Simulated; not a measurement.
# Timings for PtSn2: PBE, PBE0 and more

PtSn2 has 3 atoms, and is taken here with a charge of −1 and with spin multiplicity 2. A run at the PBE0-D4/def2-TZVPD level (155 basis functions) needed 12 s, on 4 threads of an Arm Neoverse V1, building on an earlier run.

Neighbour distances: Pt–Sn 2.53 Å, Sn–Sn 2.93 Å. Single points, computed with an electronic-structure code. Settings: def2-TZVPD (155 functions); unrestricted; no search from other starts; core potential; started from an earlier run. Hardware for each run: 4 threads of an Arm Neoverse V1.
- PBE-D4: 7.0 s; energy −548.15261 hartree
- r²SCAN-D4: 18 s; energy −548.30675 hartree
- PBE0-D4: 12 s; energy −548.09373 hartree

No ratio to PBE-D4 is drawn for r²SCAN-D4 or PBE0-D4, because of a start from an earlier run. The highest filled level lies above zero in at least one run, where the extra charge is then held only by the finite basis.

The PBE0-D4 run was launched with `dft run in.yaml --threads 4 --pin off --events-out ev --progress --plain --max-ram 3916MiB`.

Times are wall-clock times, each measured once on a shared host, where other jobs can slow it. The times of the program are those of a development build of December 2026. Results belong to these settings; their convergence is not shown here.
